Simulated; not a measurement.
# The cost of calculations on Mg5CdS6

The system is a crystal of composition Mg5CdS6. A run at the r²SCAN level (12 atoms, 12×12×2 k mesh) needed 3.3 min, on 1 thread of an Intel Xeon Platinum 8488C (Sapphire Rapids).

Cell: 12 atoms, space group P-3m1, edges of 3.730, 3.730 and 18.310 Å, angles of 90°, 90° and 120°, 18.38 Å³ per atom. Single points with forces and stress, run with an electronic-structure code. Settings: no spin polarisation.
- LDA (plane waves to 420 eV with PAW; 12×12×2 mesh; also bands on a path, DOS, populations and fields on a grid): 57 s on 4 threads of an Intel Xeon Platinum 8259CL (Cascade Lake); gap 1.68 eV, pressure −4.7 GPa, largest force 0.215 eV/Å
- PBE (plane waves to 420 eV with PAW; 6×6×1 mesh): 3.2 s on 4 threads of an Intel Xeon Platinum 8259CL (Cascade Lake); gap 1.92 eV, pressure 0.0 GPa, largest force 0.005 eV/Å
- r²SCAN (plane waves to 500 eV with PAW; 12×12×2 mesh; also bands on a path, DOS and populations): 3.3 min on 1 thread of an Intel Xeon Platinum 8488C (Sapphire Rapids); gap 2.48 eV, pressure −1.3 GPa, largest force 0.056 eV/Å

No ratio to PBE is drawn for r²SCAN, since the runs differ in hardware and settings.

The r²SCAN run was launched with `dft run input.yaml --threads 1 --pin off --max-ram 2560MiB --backend cpu --events-out ev --progress --plain --runs-dir out`.

Each time is the wall time of a single run on a shared host, where other jobs can slow it. The program was a development build of December 2026, and later builds may differ in speed. Gaps are read on the k mesh, which can miss the band edges. Results belong to these settings; their convergence is not shown here.
